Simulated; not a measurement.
# What PBE and r²SCANh cost for La15O24

The system is a supercell of composition La15O24. A run at the r²SCANh level (39 atoms, 1×1×1 shifted k mesh) finished in 5.9 min, on 8 threads of an Intel Xeon 6975P-C (Granite Rapids). Every run below took under ten minutes.

Cell: 39 atoms, edges of 7.881, 7.881 and 12.376 Å, angles of 90°, 90° and 120°, 17.07 Å³ per atom. Single points with forces, run with an electronic-structure code. Settings: a 1×1×1 shifted k mesh; spin-polarised; total moment held. Each run used 8 threads of an Intel Xeon 6975P-C (Granite Rapids).

| Method | Basis | Gap (eV) | Largest force (eV/Å) | Net moment (μB) | Wall time | Notes |
| --- | --- | --- | --- | --- | --- | --- |
| PBE | PAW (an earlier set), 420 eV | 0.09 | 0.023 | 3.00 | 8.3 s | started from an earlier run; also populations, field gradients and analysis of states |
| r²SCANh | PAW (an earlier set), 500 eV | 0.48 | 0.766 | 3.00 | 5.9 min |  |

No cost ratio is given, since the runs differ in settings. At one k point in this cell, the results of r²SCANh may be off.

The r²SCANh run was launched with `dft run input.yaml --threads 8 --pin off --max-ram 18841MiB --backend cpu --events-out ev --progress --plain --runs-dir out`.

Times are wall-clock times, each measured once on a host shared with other jobs, which makes it rough. The times of the program are those of a development build of December 2026. With spin, its times can include a search for a lower state. Gaps lie between the cell's highest filled and lowest empty level on the k mesh. The 1×1×1 mesh is coarse, and a denser one would cost more. Results belong to these settings; their convergence is not shown here.
